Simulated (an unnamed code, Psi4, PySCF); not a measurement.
# Timings for LiI: PBE, CCSDT and more

LiI (SMILES [Li][I]) has 2 atoms, and is taken here as neutral and with spin multiplicity 1. A run at the CCSDT/def2-mTZVPP level (47 basis functions) needed 3.0 min in the unnamed code, on 1 thread of an Arm Neoverse V2.

Neighbour distances: Li–I 2.39 Å. Single points, run with the unnamed code.

| Method | Basis | Energy (hartree) | Correlation energy (hartree) | HOMO–LUMO gap (eV) | Wall time | Hardware | Notes |
| --- | --- | --- | --- | --- | --- | --- | --- |
| SVWN5 | def2-TZVPPD (81 functions) | −304.75349 | – | 3.50 | 2.9 s | 1 thread, Arm Neoverse V1 | core potential |
| revPBE | def2-TZVPPD (81 functions) | −305.33926 | – | 3.14 | 4.2 s | 1 thread, Arm Neoverse V1 | core potential |
| r²SCAN | def2-TZVPPD (81 functions) | −305.41317 | – | 4.29 | 8.4 s | 1 thread, Arm Neoverse V1 | core potential |
| HF | def2-TZVPPD (81 functions) | −304.19371 | – | 8.32 | 1.9 s | 1 thread, Arm Neoverse V1 | core potential |
| B3LYP | def2-TZVPPD (81 functions) | −305.40607 | – | 4.30 | 4.8 s | 1 thread, Arm Neoverse V1 | core potential |
| HSE06 | def2-TZVPPD (81 functions) | −305.29287 | – | 4.15 | 4.8 s | 1 thread, Arm Neoverse V1 | core potential |
| PBE0 | def2-TZVPPD (81 functions) | −305.29539 | – | 4.82 | 4.2 s | 1 thread, Arm Neoverse V1 | core potential |
| PBE-QIDH | def2-TZVPPD (81 functions) | −305.14887 | – | – | 6.0 s | 1 thread, Arm Neoverse V1 | 4 frozen orbitals; core potential |
| MP2 | def2-TZVPPD (81 functions) | −304.72916 | −0.53545 | – | 2.1 s | 1 thread, Arm Neoverse V1 | 4 frozen orbitals; core potential |
| RPA@PBE | def2-TZVPPD (81 functions) | −304.87666 | −0.69364 | – | 7.5 s | 1 thread, Arm Neoverse V1 | 4 frozen orbitals; core potential |
| MRCISD+Q(6,6) | STO-3G (32 functions) | −6858.13699 | – | – | 1.4 s | 1 thread, Arm Neoverse V1 |  |
| CCSD(T) | def2-TZVPPD (81 functions) | −304.71578 | −0.52207 | – | 6.6 s | 1 thread, Arm Neoverse V1 | 4 frozen orbitals; core potential |
| CCSDT | def2-mTZVPP (47 functions) | −304.29718 | −0.19078 | – | 3.0 min | 1 thread, Arm Neoverse V2 | 4 frozen orbitals; core potential; also forces |
| CCSDT(Q) | STO-3G (32 functions) | −6858.13710 | −0.01845 | – | 0.82 s | 1 thread, Arm Neoverse V2 | 18 frozen orbitals |
| CCSDTQ | STO-3G (32 functions) | −6858.13704 | −0.01839 | – | 17 s | 1 thread, Arm Neoverse V2 | 18 frozen orbitals |
| full CI | STO-3G (32 functions) | −6858.13700 | – | – | 1.4 s | 1 thread, Arm Neoverse V1 | 18 frozen orbitals |

At the same numerical settings on the same kind of machine, PBE-QIDH/def2-TZVPPD took about 2.1 times as long as SVWN5/def2-TZVPPD, MP2/def2-TZVPPD about 0.74 times and RPA@PBE/def2-TZVPPD about 2.6 times. A ratio under one can come from fewer iterations or a quieter host. No ratio to SVWN5/def2-TZVPPD is drawn for some of the others, since the runs differ in hardware or settings. MP2/def2-TZVPPD gives 103 % of the correlation energy of CCSD(T)/def2-TZVPPD.

Neighbour distances at the start: Li–I 2.39 Å. Geometry optimisations, computed with the unnamed code. Settings: def2-TZVPP (69 functions); core potential.

| Method | Energy (hartree) | Correlation energy (hartree) | Dipole (D) | Wall time | Hardware | Notes |
| --- | --- | --- | --- | --- | --- | --- |
| PBE-D4 | −305.26285 | – | 7.02 | 3.6 s | 1 thread, Intel Xeon Platinum 8488C (Sapphire Rapids) |  |
| r²SCAN-D4 | −305.41307 | – | 7.36 | 5.7 s | 1 thread, Intel Xeon Platinum 8488C (Sapphire Rapids) |  |
| B3LYP-D4 | −305.40683 | – | 7.17 | 4.7 s | 1 thread, Intel Xeon Platinum 8488C (Sapphire Rapids) |  |
| B2PLYP | −305.12969 | – | – | 11 s | 1 thread, Intel Xeon Platinum 8488C (Sapphire Rapids) | 4 frozen orbitals |
| MP2 | −304.72733 | −0.53375 | – | 8.1 s | 1 thread, Intel Xeon Platinum 8488C (Sapphire Rapids) | 4 frozen orbitals |
| CCSD(T) | −304.71385 | −0.52026 | – | 17 s | 2 threads, Intel Xeon 6975P-C (Granite Rapids) | 4 frozen orbitals |

No ratio to PBE-D4 is drawn for the higher levels, because of different hardware or settings or possibly different numbers of steps. MP2 gives 103 % of the correlation energy of CCSD(T).

Neighbour distances: Li–I 2.39 Å. Single points, computed with Psi4 1.11. Settings: def2-TZVPPD (81 functions); core potential.

| Method | Energy (hartree) | Correlation energy (hartree) | HOMO–LUMO gap (eV) | Dipole (D) | Notes |
| --- | --- | --- | --- | --- | --- |
| PBE | −305.26255 | – | 3.27 | 7.05 | also forces |
| r²SCAN | −305.41293 | – | 4.29 | 7.32 |  |
| HF | −304.19371 | – | 8.32 | 7.65 | also forces |
| ωB97M-V | −305.27677 | – | 7.40 | 7.35 |  |
| B2PLYP | −305.13043 | – | – | – | 4 frozen orbitals; density fitting for correlation |
| MP2 | −304.72916 | −0.53545 | – | – | 4 frozen orbitals |
| MP3 | −304.69780 | −0.50409 | – | – | 4 frozen orbitals |
| CCSD | −304.70602 | −0.51231 | – | – | 4 frozen orbitals |

MP2 gives 105 % of the correlation energy of CCSD.

The geometry is the same as just above. Single points, computed with PySCF 2.14.0. Settings: STO-3G (32 functions).

| Method | Energy (hartree) | Correlation energy (hartree) | HOMO–LUMO gap (eV) | Dipole (D) | Notes |
| --- | --- | --- | --- | --- | --- |
| PBE | −6859.66833 | – | 2.74 | 3.92 |  |
| r²SCAN | −6860.50691 | – | 3.42 | 4.37 |  |
| HF | −6858.11866 | – | 8.78 | 4.84 |  |
| B3LYP | −6860.33709 | – | 3.87 | 4.11 |  |
| B2PLYP | −6859.81181 | – | – | – | 18 frozen orbitals |
| MP2 | −6858.13219 | −0.01353 | – | – | 18 frozen orbitals |
| CISD | −6858.13549 | −0.01684 | – | – | 18 frozen orbitals |
| CCSD(T) | −6858.13683 | −0.01818 | – | – | 18 frozen orbitals |
| CCSDT | −6858.13708 | −0.01842 | – | – | 18 frozen orbitals |

No ratio to PBE is drawn for the higher levels, because of a very short run. CCSDT lies 0.25 millihartree below CCSD(T).

The CCSDT/def2-mTZVPP run was launched with `dft run job.yaml --threads 1 --pin off --max-ram 2610MiB --events-out events.jsonl --progress --plain --runs-dir runs`.

Each time is the wall time of a single run on a host shared with other jobs, which makes it rough. The times of the unnamed code are those of a development build of December 2026. Unless noted, its times include a search for a lower state from other starts. Results belong to these settings; their convergence is not shown here.
